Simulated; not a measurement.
# C3H7GeN at 11 levels of theory: results, times and hardware

C3H7GeN has 12 atoms, and is taken here as neutral and with spin multiplicity 1. A run at the CCSD(T)/def2-TZVPP level (270 basis functions) took 77 s, on 4 threads of an Intel Xeon 6975P-C (Granite Rapids). Every run below took under five minutes.

Neighbour distances include: Ge–N 1.91 Å, Ge–C 1.92 to 2.32 Å, C–N 1.39 to 1.44 Å, C–C 1.35 Å. Single points, computed with an electronic-structure code. Each run used 4 threads of an Intel Xeon 6975P-C (Granite Rapids).

| Method | Basis | Energy (hartree) | Correlation energy (hartree) | HOMO–LUMO gap (eV) | Dipole (D) | Wall time | Notes |
| --- | --- | --- | --- | --- | --- | --- | --- |
| BLYP-D4 | def2-TZVPP (270 functions) | −2250.28832 | – | 3.72 | – | 2.1 s |  |
| revPBE-D4 | def2-TZVPP (270 functions) | −2250.11152 | – | 3.83 | – | 1.9 s |  |
| B97M-V | def2-TZVPP (270 functions) | −2249.90128 | – | 4.20 | – | 7.0 s |  |
| r²SCAN-D4 | def2-TZVPP (270 functions) | −2250.18172 | – | 4.23 | 0.78 | 4.2 s | also forces |
| HSE06-D4 | def2-TZVPP (270 functions) | −2249.81991 | – | 4.97 | – | 3.0 s |  |
| PBE0-D4 | def2-TZVPP (270 functions) | −2249.82981 | – | 5.74 | – | 3.0 s |  |
| r²SCAN0-D4 | def2-TZVPP (270 functions) | −2250.14281 | – | 6.04 | – | 3.5 s |  |
| B2PLYP | def2-TZVPP (270 functions) | −2249.76966 | – | – | – | 4.3 s | 13 frozen orbitals |
| MP2 | def2-QZVPP (527 functions) | −2248.81244 | −1.26574 | – | – | 24 s | 13 frozen orbitals |
| RPA@PBE | def2-TZVPP (270 functions) | −2248.96869 | −1.54329 | – | – | 4.6 s | 13 frozen orbitals |
| CCSD(T) | def2-TZVPP (270 functions) | −2248.52836 | −1.03153 | – | – | 77 s | 13 frozen orbitals |

At the same numerical settings on the same kind of machine, B2PLYP/def2-TZVPP took about 2.0 times as long as BLYP-D4/def2-TZVPP, RPA@PBE/def2-TZVPP about 2.2 times and CCSD(T)/def2-TZVPP about 37 times. No ratio to BLYP-D4/def2-TZVPP is drawn for r²SCAN-D4/def2-TZVPP or MP2/def2-QZVPP, since the runs differ in settings.

The CCSD(T)/def2-TZVPP run was launched with `dft run in.yaml --threads 4 --pin off --events-out ev --progress --plain --max-ram 10444MiB`.

Each time is the wall time of a single run on a shared host, where other jobs can slow it. The program was a development build of December 2026, and later builds may differ in speed. Unless noted, its times include a search for a lower state from other starts. The results hold for the settings shown, and need not be converged.
